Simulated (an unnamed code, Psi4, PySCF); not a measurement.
The cost of calculations on TaCl5

TaCl5 (SMILES [Cl][Ta]([Cl])([Cl])([Cl])[Cl]) has 6 atoms, and is taken here as neutral and with spin multiplicity 1. A run at the CCSD(T)/def2-SVP level (122 basis functions) needed 7.2 s in the unnamed code, on 8 threads of an Arm Neoverse V1. Every run below took under ten minutes.

Neighbour distances: Ta–Cl 2.30 to 2.35 Å. Single points, run with the unnamed code. Settings: def2-SVP (122 functions); core potential. Each run used 8 threads of an Arm Neoverse V1.

Method     Energy (hartree)  Correlation energy (hartree)  Wall time  Notes
BLYP       −2357.57056       –                             0.97 s
SVWN5      −2350.11104       –                             0.56 s
r²SCAN     −2357.50714       –                             2.5 s
HF         −2353.44663       –                             0.54 s
CAM-B3LYP  −2357.60587       –                             1.5 s
PBE0-D4    −2356.84443       –                             1.3 s
ωB97M-V    −2357.41399       –                             5.7 s
B2PLYP     −2356.71971       –                             2.0 s      25 frozen orbitals
MP2        −2354.40871       −0.96208                      0.75 s     25 frozen orbitals
RPA@PBE    −2354.84464       −1.48040                      2.2 s      25 frozen orbitals
CCSD(T)    −2354.47332       −1.02669                      7.2 s      25 frozen orbitals

At the same numerical settings on the same kind of machine, ωB97M-V took about 2.3 times as long as r²SCAN, B2PLYP about 0.81 times and RPA@PBE about 0.90 times. A ratio under one can come from fewer iterations or a quieter host. No ratio to r²SCAN is drawn for MP2 or CCSD(T), because of different settings or a very short run. MP2 gives 94 % of the correlation energy of CCSD(T).

Another geometry was used too. Neighbour distances: Ta–Cl 2.27 to 2.32 Å. Single points, run with Psi4 1.11. Settings: def2-TZVP (225 functions); density fitting; core potential.

Method      Energy (hartree)  Correlation energy (hartree)  HOMO–LUMO gap (eV)  Notes
PBE         −2357.50905       –                             3.47
r²SCAN      −2358.29905       –                             3.84                also forces
HF          −2354.25341       –                             12.05
B3LYP       −2358.49112       –                             5.03
DSD-PBEP86  −2356.65513       –                             –                   25 frozen orbitals; density fitting for correlation
MP2         −2355.54908       −1.29566                      –                   25 frozen orbitals; density fitting for correlation

No ratio to PBE is drawn for the higher levels, since the runs differ in hardware or settings.

The geometry is the same as just above. Single points, computed with PySCF 2.14.0. Settings: def2-SVP (122 functions); core potential.

Method   Energy (hartree)  Correlation energy (hartree)  HOMO–LUMO gap (eV)  Notes
revPBE   −2357.23885       –                             3.50
r²SCAN   −2357.50648       –                             3.84
HF       −2353.44539       –                             11.99               also forces
PBE0     −2356.83524       –                             5.47
CCSD(T)  −2354.47283       −1.02744                      –                   25 frozen orbitals

Neighbour distances at the start: Ta–Cl 2.30 to 2.34 Å. Geometry optimisations, computed with the unnamed code. Settings: core potential.

Method     Basis                       Energy (hartree)  Wall time  Hardware
PBE-D4     def2-SVP (122 functions)    −2356.71474       6.2 s      4 threads, Intel Xeon Platinum 8488C (Sapphire Rapids)
r²SCAN-D4  def2-TZVPP (266 functions)  −2358.30688       49 s       4 threads, Arm Neoverse V1
B3LYP-D4   def2-TZVPP (266 functions)  −2358.51408       48 s       4 threads, Arm Neoverse V1

No ratio to PBE-D4/def2-SVP is drawn for r²SCAN-D4/def2-TZVPP or B3LYP-D4/def2-TZVPP, since the runs differ in hardware and settings.

The CCSD(T)/def2-SVP (unnamed code) run was launched with:
    dft run job.yaml --threads 8 --pin off --max-ram 17400MiB --events-out events.jsonl --progress --plain --runs-dir runs

Each time is the wall time of a single run on a shared host, where other jobs can slow it. The times of the unnamed code are those of a development build of December 2026. Unless noted, its times include a search for a lower state from other starts. Results belong to these settings; their convergence is not shown here.
